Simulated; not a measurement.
# How long does CCSD(T) take for C4H6OS?

C4H6OS (SMILES CC1SCC1=O) has 12 atoms, and is taken here as neutral and with spin multiplicity 1. A run at the CCSD(T)/def2-SVP level (118 basis functions) needed 15 s, on 2 threads of an Intel Xeon Platinum 8259CL (Cascade Lake). Every run below took under a minute.

Neighbour distances: C–S 1.86 to 1.87 Å, C–O 1.20 Å, C–C 1.52 to 1.53 Å, C–H 1.10 Å. Single points, run with an electronic-structure code. Each one ran with 2 threads of an Intel Xeon Platinum 8259CL (Cascade Lake).

| Method | Basis | Energy (hartree) | Correlation energy (hartree) | Wall time | Notes |
| --- | --- | --- | --- | --- | --- |
| MP2 | def2-TZVPP (281 functions) | −628.49703 | −1.06136 | 11 s | 10 frozen orbitals |
| CCSD(T) | def2-SVP (118 functions) | −627.96860 | −0.93653 | 15 s | 10 frozen orbitals |

No ratio is drawn from the two times, since the runs differ in settings.

Another geometry was used too. Neighbour distances: C–S 1.83 to 1.85 Å, C–O 1.19 Å, C–C 1.51 to 1.52 Å, C–H 1.09 Å. Single point, computed with an electronic-structure code. Settings: def2-SVP (118 functions); no search from other starts. r²SCAN-D4 took 2.5 s on 2 threads of an Intel Xeon Platinum 8259CL (Cascade Lake). Result: energy −628.97486 hartree.

The CCSD(T)/def2-SVP run was launched with `dft run input.yaml --threads 2 --pin off --max-ram 4350MiB --events-out events.jsonl --progress --plain --runs-dir runs`.

Times are wall-clock times, each measured once on a shared host, where other jobs can slow it. The times of the program are those of a development build of December 2026. Unless noted, its times include a search for a lower state from other starts. Results belong to these settings; their convergence is not shown here.
